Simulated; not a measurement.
# How long does HSE06 take for Al33As31?

The system is a supercell of composition Al33As31. A run at the HSE06 level (64 atoms, 1×1×1 shifted k mesh) needed 22 s, on one NVIDIA GB200 GPU and 8 threads of an Arm Neoverse V2. Every run below took under a minute.

Cell: 64 atoms, edges of 11.348 Å, angles of 90°, 22.83 Å³ per atom. Single point with forces, populations and analysis of states, computed with an electronic-structure code. Settings: plane waves to 420 eV with PAW; a 1×1×1 shifted k mesh; no spin polarisation; symmetry off. HSE06 took 22 s on one NVIDIA GB200 GPU and 8 threads of an Arm Neoverse V2. Result: gap 0.83 eV, largest force 0.161 eV/Å.

Starting cell: 64 atoms, edges of 11.348 Å, angles of 90°, 22.83 Å³ per atom. Its atoms' positions may differ from those above. Relaxation of the atoms, computed with an electronic-structure code. Further output: populations. Settings: plane waves to 420 eV with PAW; a 1×1×1 shifted k mesh; no spin polarisation; symmetry off. PBEsol took 12 s on one NVIDIA GB200 GPU and 8 threads of an Arm Neoverse V2. Result: gap 0.34 eV.

The HSE06 run was launched with `dft run in.yaml --threads 8 --pin off --max-ram 118750MiB --runs-dir r --events-out ev --progress --plain --backend cuda --devices 0, --max-vram 170GiB`.

Each time is the wall time of a single run on a host shared with other jobs, which makes it rough. Other jobs may have used the GPU too. The program was a development build of December 2026, and later builds may differ in speed. Gaps lie between the cell's highest filled and lowest empty level on the k mesh. Results belong to these settings; their convergence is not shown here.
